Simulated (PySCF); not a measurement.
Timings for C7H12: BP86 and PBE0

C7H12 (SMILES C1CCC2(C1)CC2) has 19 atoms, and is taken here as neutral and with spin multiplicity 1. A TDDFT calculation at the PBE0/def2-SVPD level (236 basis functions) finished in 41 s in PySCF, on 1 thread of an Arm Neoverse V1.

Neighbour distances: C–C 1.50 to 1.53 Å, C–H 1.08 to 1.09 Å. TDDFT calculations with polarisability, run with PySCF 2.14.0 (with in-house routines). Settings: def2-SVPD (236 functions); density fitting.

Method  Lowest singlet excitation (eV)  HOMO–LUMO gap (eV)  Wall time  Hardware                   Notes
BP86    6.67                            6.68                35 s       1 thread, Arm Neoverse V2  3 singlets
PBE0    7.27                            8.35                41 s       1 thread, Arm Neoverse V1  6 singlets and 2 triplets

No cost ratio is given, since the runs differ in hardware and settings.

Times are wall-clock times, each measured once on a shared host, where other jobs can slow it. Results belong to these settings; their convergence is not shown here.
